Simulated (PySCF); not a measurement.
# C5H13NSi: results and run times by method

C5H13NSi (SMILES CN1CC[SiH2]CC1) has 20 atoms, and is taken here as neutral and with spin multiplicity 1. A run at the PBE0/pcSseg-1 level (191 basis functions) took 15 s in PySCF, on 1 thread of an Arm Neoverse V1. Every run below took under a minute.

Neighbour distances include: Si–C 1.90 Å, C–N 1.45 Å, C–C 1.54 Å, Si–H 1.47 Å. NMR calculation, computed with PySCF 2.14.0 (with in-house routines). Settings: pcSseg-1 (191 functions); density fitting. CAM-B3LYP took 37 s on 1 thread of an Arm Neoverse V1. Result: mean C shielding 154.5 ppm, mean H shielding 29.39 ppm, HOMO–LUMO gap 9.18 eV.

Another geometry was used too. Neighbour distances include: Si–C 1.90 Å, C–N 1.45 to 1.46 Å, C–C 1.53 Å, Si–H 1.46 to 1.47 Å. Single point, computed with PySCF 2.14.0 (with in-house routines). Settings: pcSseg-1 (191 functions); density fitting; continuum solvent, chloroform. PBE0 took 15 s on 1 thread of an Arm Neoverse V1. Result: energy −542.12048 hartree, HOMO–LUMO gap 7.50 eV, dipole 1.80 D.

Times are wall-clock times, each measured once on a host shared with other jobs, which makes it rough. The results hold for the settings shown, and need not be converged.
